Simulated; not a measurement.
# How long does r²SCAN take for Th3Ga2?

The system is a crystal of composition Th3Ga2. A run at the r²SCAN level (10 atoms, 4×4×6 k mesh) needed 34 s, on 4 threads of an AMD EPYC 7R43 (Zen 3). Every run below took under a minute.

Cell: 10 atoms, space group P4/mbm, edges of 7.968, 7.968 and 4.261 Å, angles of 90°, 27.05 Å³ per atom. Single points with forces, stress and populations, computed with an electronic-structure code. Settings: a 4×4×6 k mesh; no spin polarisation. Hardware for each run: 4 threads of an AMD EPYC 7R43 (Zen 3).

| Method | Basis | Gap (eV) | Pressure (GPa) | Largest force (eV/Å) | Wall time | Notes |
| --- | --- | --- | --- | --- | --- | --- |
| LDA | PAW, 420 eV | none | −5.1 | 0.038 | 15 s |  |
| PBEsol | PAW, 420 eV | none | −3.3 | 0.022 | 15 s |  |
| r²SCAN | PAW, 500 eV | none | 0.1 | 0.054 | 34 s | also fields on a grid |

No ratio to LDA is drawn for r²SCAN, since the runs differ in settings.

The r²SCAN run was launched with `dft run input.yaml --threads 4 --pin off --max-ram 6144MiB --backend cpu --events-out ev --progress --plain --runs-dir out`.

Each time is the wall time of a single run on a host shared with other jobs, which makes it rough. The program was a development build of December 2026, and later builds may differ in speed. Results belong to these settings; their convergence is not shown here.
